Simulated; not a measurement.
# Timings for BGeSiH: PBE, CCSDT(Q) and more

BGeSiH has 4 atoms, and is taken here as neutral and with spin multiplicity 3, which need not be its ground state. A run at the CCSDT(Q)/cc-pVTZ level (121 basis functions) finished in 42 s, on one NVIDIA H100 GPU and 2 threads of an AMD EPYC 7R13 (Zen 3). Every run below took under a minute.

Neighbour distances include: Ge–Si 2.53 Å, B–Ge 2.01 Å, B–Si 1.92 Å, Ge–H 1.77 Å. Single points, run with an electronic-structure code.

| Method | Basis | Energy (hartree) | Correlation energy (hartree) | Wall time | Hardware | Notes |
| --- | --- | --- | --- | --- | --- | --- |
| PBE | cc-pVTZ (121 functions) | −2391.35418 | – | 15 s | 1 × NVIDIA H100 + 2 threads, AMD EPYC 7R13 (Zen 3) | unrestricted |
| r²SCAN | cc-pVTZ (121 functions) | −2391.80301 | – | 14 s | 1 × NVIDIA H100 + 2 threads, AMD EPYC 7R13 (Zen 3) | unrestricted |
| HF | cc-pVTZ (121 functions) | −2389.47128 | – | 25 s | 1 thread, AMD EPYC 7R13 (Zen 3) | unrestricted |
| B3LYP | cc-pVTZ (121 functions) | −2391.91339 | – | 12 s | 1 × NVIDIA H100 + 2 threads, AMD EPYC 7R13 (Zen 3) | unrestricted |
| PBE0 | cc-pVTZ (121 functions) | −2391.43119 | – | 10 s | 1 × NVIDIA H100 + 2 threads, AMD EPYC 7R13 (Zen 3) | unrestricted |
| ωB97M-V | cc-pVTZ (121 functions) | −2391.69465 | – | 15 s | 1 × NVIDIA H100 + 2 threads, AMD EPYC 7R13 (Zen 3) | unrestricted |
| B2PLYP | cc-pVTZ (121 functions) | −2391.28687 | – | 14 s | 1 × NVIDIA H100 + 2 threads, AMD EPYC 7R13 (Zen 3) | 20 frozen orbitals; unrestricted |
| MP2 | cc-pVDZ (64 functions) | −2389.61198 | −0.22724 | 8.0 s | 1 thread, Arm Neoverse V2 | 20 frozen orbitals; unrestricted; also forces |
| RPA@PBE | cc-pVTZ (121 functions) | −2389.94622 | −0.51866 | 16 s | 1 × NVIDIA H100 + 2 threads, AMD EPYC 7R13 (Zen 3) | 20 frozen orbitals; unrestricted |
| SC-NEVPT2(10,10) | cc-pVDZ (64 functions) | −2389.61619 | – | 56 s | 1 thread, Arm Neoverse V2 | frozen core; restricted open-shell |
| CCSD(T) | cc-pVTZ (121 functions) | −2389.79579 | −0.32448 | 20 s | 1 × NVIDIA H100 + 2 threads, AMD EPYC 7R13 (Zen 3) | 20 frozen orbitals; unrestricted |
| CCSDT(Q) | cc-pVTZ (121 functions) | −2389.79970 | −0.32839 | 42 s | 1 × NVIDIA H100 + 2 threads, AMD EPYC 7R13 (Zen 3) | 20 frozen orbitals; unrestricted |

No ratio to PBE/cc-pVTZ is drawn for the higher levels, because of different hardware or settings or searches for a lower state. CCSDT(Q)/cc-pVTZ lies 3.91 millihartree below CCSD(T)/cc-pVTZ.

The CCSDT(Q)/cc-pVTZ run was launched with `dft run in.yaml --threads 2 --pin off --events-out ev --progress --plain --max-ram 24576MiB --backend cuda --devices 0, --max-vram 18GiB`.

Each time is the wall time of a single run on a shared host, where other jobs can slow it. Other jobs may have used the GPU too. The times of the program are those of a development build of December 2026. Unless noted, its times include a search for a lower state from other starts. The results hold for the settings shown, and need not be converged.
